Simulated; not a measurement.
# ScPt2Zn at 2 levels of theory: results, times and hardware

The system is a periodic cell of composition ScPt2Zn. A run at the r²SCAN level (4 atoms, 9×9×9 k mesh) took 47 s, on 1 thread of an Intel Xeon Platinum 8375C (Ice Lake). Every run below took under a minute.

Cell: 4 atoms, edges of 4.489 Å, angles of 59.9°, 15.94 Å³ per atom. Single points with forces and stress, run with an electronic-structure code. Settings: no spin polarisation.

| Method | Basis | k mesh | Gap (eV) | Pressure (GPa) | Largest force (eV/Å) | Wall time | Hardware | Notes |
| --- | --- | --- | --- | --- | --- | --- | --- | --- |
| PBE | PAW, 420 eV | 6×6×6 | none | 3.1 | 0.010 | 4.8 s | 1 thread, Arm Neoverse V1 |  |
| r²SCAN | PAW, 500 eV | 9×9×9 | none | −0.7 | 0.006 | 47 s | 1 thread, Intel Xeon Platinum 8375C (Ice Lake) | also Bader charges and fields on a grid |

No ratio is drawn from the two times, since the runs differ in hardware and settings.

The r²SCAN run was launched with `dft run input.yaml --threads 1 --pin off --max-ram 2560MiB --backend cpu --events-out ev --progress --plain --runs-dir out`.

Each time is the wall time of a single run on a shared host, where other jobs can slow it. The times of the program are those of a development build of December 2026. Results belong to these settings; their convergence is not shown here.
